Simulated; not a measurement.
# The cost of calculations on LaIn2

The system is a crystal of composition LaIn2. A relaxation of cell and atoms at the r²SCAN level (6 atoms, 8×8×8 k mesh) took 51 s, on 8 threads of an Intel Xeon Platinum 8259CL (Cascade Lake). Every run below took under a minute.

Starting cell: 6 atoms, space group Imma, edges of 6.500 Å, angles of 136.7°, 106.6° and 89.2°, 28.74 Å³ per atom. Relaxations of cell and atoms, computed with an electronic-structure code. Settings: an 8×8×8 k mesh; no spin polarisation.

| Method | Basis | Relaxed volume (Å³/atom) | Gap (eV) | Wall time | Hardware |
| --- | --- | --- | --- | --- | --- |
| PBEsol | PAW, 420 eV | 27.27 | none | 43 s | 8 threads, Arm Neoverse V2 |
| r²SCAN | PAW, 500 eV | 28.46 | none | 51 s | 8 threads, Intel Xeon Platinum 8259CL (Cascade Lake) |

No ratio is drawn from the two times, since the runs differ in hardware and settings.

The r²SCAN run was launched with `dft run input.yaml --threads 8 --pin off --max-ram 14336MiB --backend cpu --events-out ev --progress --plain --runs-dir out`.

Each time is the wall time of a single run on a host shared with other jobs, which makes it rough. The times of the program are those of a development build of December 2026. The results hold for the settings shown, and need not be converged.
